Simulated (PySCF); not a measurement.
# C3H3N2: results and run times by method

C3H3N2 has 8 atoms, and is taken here with a charge of +1 and with spin multiplicity 3, which need not be its ground state. A run at the PBE0-D3(BJ)/def2-TZVP level (173 basis functions) needed 18 s in PySCF, on 1 thread of an Arm Neoverse N1.

Neighbour distances: C–N 1.31 to 1.37 Å, C–C 1.45 Å, N–H 1.02 Å, C–H 1.09 Å. Single points, computed with PySCF 2.14.0 (with in-house routines). Settings: def2-TZVP (173 functions); unrestricted; density fitting. Hardware for each run: 1 thread of an Arm Neoverse N1.
- HF: 7.6 s; energy −223.97376 hartree
- PBE0-D3(BJ): 18 s; energy −225.03049 hartree

At the same numerical settings on the same kind of machine, PBE0-D3(BJ) took about 2.4 times as long as HF.

Each time is the wall time of a single run on a shared host, where other jobs can slow it. The results hold for the settings shown, and need not be converged.
